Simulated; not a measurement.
# C3H3GaMg at 2 levels of theory: results, times and hardware

C3H3GaMg has 8 atoms, and is taken here as neutral and with spin multiplicity 1. A run at the r²SCAN-D4/def2-SVP level (107 basis functions) took 2.4 s, on 2 threads of an Arm Neoverse V1.

Neighbour distances include: Mg–Ga 2.67 Å, Ga–C 2.10 to 2.11 Å, Mg–C 2.23 Å, C–C 1.43 to 1.60 Å. Single points, computed with an electronic-structure code. Each run used 2 threads of an Arm Neoverse V1.

| Method | Basis | Energy (hartree) | Wall time | Notes |
| --- | --- | --- | --- | --- |
| r²SCAN-D4 | def2-SVP (107 functions) | −2240.41302 | 2.4 s | no search from other starts |
| HF | STO-3G (45 functions) | −2211.71418 | 1.3 s |  |

No cost ratio is given, since the runs differ in settings.

The r²SCAN-D4/def2-SVP run was launched with `dft run input.yaml --threads 2 --pin off --max-ram 4350MiB --events-out events.jsonl --progress --plain --runs-dir runs`.

Times are wall-clock times, each measured once on a host shared with other jobs, which makes it rough. The program was a development build of December 2026, and later builds may differ in speed. Unless noted, its times include a search for a lower state from other starts. The results hold for the settings shown, and need not be converged.
